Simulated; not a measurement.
Timings for Sr6: PBE, PBE0 and more

Sr6 has 6 atoms, and is taken here with a charge of +1 and with spin multiplicity 2. A run at the PBE0/def2-TZVP level (198 basis functions) needed 32 s, on 4 threads of an Intel Xeon Platinum 8259CL (Cascade Lake), building on an earlier run.

Neighbour distances: Sr–Sr 4.01 to 4.41 Å. Single points, computed with an electronic-structure code. Settings: def2-TZVP (198 functions); unrestricted; no search from other starts; core potential; started from an earlier run. Each one ran with 4 threads of an Intel Xeon Platinum 8259CL (Cascade Lake).

Method  Energy (hartree)  Wall time
PBE     −184.08752        15 s
r²SCAN  −184.13268        65 s
PBE0    −184.03946        32 s

No ratio to PBE is drawn for r²SCAN or PBE0, because of a start from an earlier run. ⟨S²⟩ of the unrestricted determinant reaches 1.37, against 0.75 for a pure spin state.

The PBE0 run was launched with:
    dft run in.yaml --threads 4 --pin off --events-out ev --progress --plain --max-ram 3916MiB

Each time is the wall time of a single run on a shared host, where other jobs can slow it. The times of the program are those of a development build of December 2026. The results hold for the settings shown, and need not be converged.
